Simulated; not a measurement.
# LiHCl: results and run times by method

LiHCl has 3 atoms, and is taken here as neutral and with spin multiplicity 2. A run at the CCSD(T)/def2-TZVPD level (67 basis functions) finished in 13 s, on 1 thread of an Arm Neoverse V2. Every run below took under a minute.

No bond of normal length joins Cl, H and Li, which come within 1.71 Å. Single point with forces, run with an electronic-structure code. Settings: def2-TZVPD (67 functions); unrestricted. CCSD(T) took 13 s on 1 thread of an Arm Neoverse V2. Result: energy −467.75429 hartree, correlation energy −0.27990 hartree.

Another geometry was used too. No bond of normal length joins Li, H and Cl, which come within 2.65 Å. Single point with forces, run with an electronic-structure code. Settings: aug-cc-pVTZ (119 functions); unrestricted. PBE-D4 took 15 s on 1 thread of an Arm Neoverse V1. Result: energy −468.00896 hartree, dipole 15.51 D.

The CCSD(T)/def2-TZVPD run was launched with `dft run input.yaml --threads 1 --pin off --max-ram 2560MiB --backend cpu --events-out ev --progress --plain --runs-dir out`.

Times are wall-clock times, each measured once on a host shared with other jobs, which makes it rough. The program was a development build of December 2026, and later builds may differ in speed. Unless noted, its times include a search for a lower state from other starts. Results belong to these settings; their convergence is not shown here.
